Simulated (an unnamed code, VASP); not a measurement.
# BeAg: results and run times by method

The system is a crystal of composition BeAg. A run at the HSE06 level (2 atoms, 4×4×4 k mesh) took 2.6 min in VASP, with 1 MPI rank on an Intel Xeon Platinum 8481C (Sapphire Rapids).

Cell: 2 atoms, space group Pm-3m, edges of 3.068 Å, angles of 90°, 14.43 Å³ per atom. Single points, computed with VASP 6.6.1. Settings: no spin polarisation.
- PBE (plane waves to 600 eV with PAW (Ag, Be); 6×6×6 mesh): 8.0 s with 1 MPI rank on an Intel Xeon (Emerald Rapids); no gap, pressure −11.0 GPa
- PBEsol (plane waves to 600 eV with PAW (Ag, Be); 8×8×8 mesh; also fields on a grid): 9.6 s with 1 MPI rank on an Intel Xeon; no gap, pressure −14.7 GPa
- HSE06 (plane waves to 520 eV with PAW (Ag, Be); 4×4×4 mesh; also fields on a grid): 2.6 min with 1 MPI rank on an Intel Xeon Platinum 8481C (Sapphire Rapids); no gap, pressure −12.1 GPa

No ratio to PBE is drawn for HSE06, since the runs differ in hardware and settings. The time of HSE06 includes a first step with PBE, which took 3.7 s.

Starting cell: 2 atoms, space group Pm-3m, edges of 2.933 Å, angles of 90°, 12.61 Å³ per atom. Relaxation of cell and atoms, computed with the unnamed code. Settings: plane waves to 500 eV with PAW; a 14×14×14 k mesh; no spin polarisation; r²SCAN. Result: relaxed volume 12.58 Å³/atom, no gap.

Each step of the HSE06 run was launched with `mpirun -np 1 vasp_std > vasp.out`.

Each time is the wall time of a single run on a shared host, where other jobs can slow it. The unnamed code was a development build of December 2026. The 4×4×4 mesh is coarse, and a denser one would cost more. Results belong to these settings; their convergence is not shown here.
